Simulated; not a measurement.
# C2HGaSi at 2 levels of theory: results, times and hardware

C2HGaSi has 5 atoms, and is taken here as neutral and with spin multiplicity 1. A run at the r²SCAN-D4/def2-SVP level (83 basis functions) needed 2.1 s, on 1 thread of an Arm Neoverse V1. Every run below took under ten seconds.

Neighbour distances: Ga–C 2.07 Å, Si–C 1.84 Å, C–C 1.23 Å, Si–H 1.50 Å. Single points, run with an electronic-structure code. Hardware for each run: 1 thread of an Arm Neoverse V1.

| Method | Basis | Energy (hartree) | Wall time | Notes |
| --- | --- | --- | --- | --- |
| r²SCAN-D4 | def2-SVP (83 functions) | −2290.55210 | 2.1 s | no search from other starts |
| HF | STO-3G (38 functions) | −2261.68055 | 1.9 s |  |

No cost ratio is given, since the runs differ in settings.

The r²SCAN-D4/def2-SVP run was launched with `dft run input.yaml --threads 1 --pin off --max-ram 2610MiB --events-out events.jsonl --progress --plain --runs-dir runs`.

Times are wall-clock times, each measured once on a host shared with other jobs, which makes it rough. The program was a development build of December 2026, and later builds may differ in speed. Unless noted, its times include a search for a lower state from other starts. The results hold for the settings shown, and need not be converged.
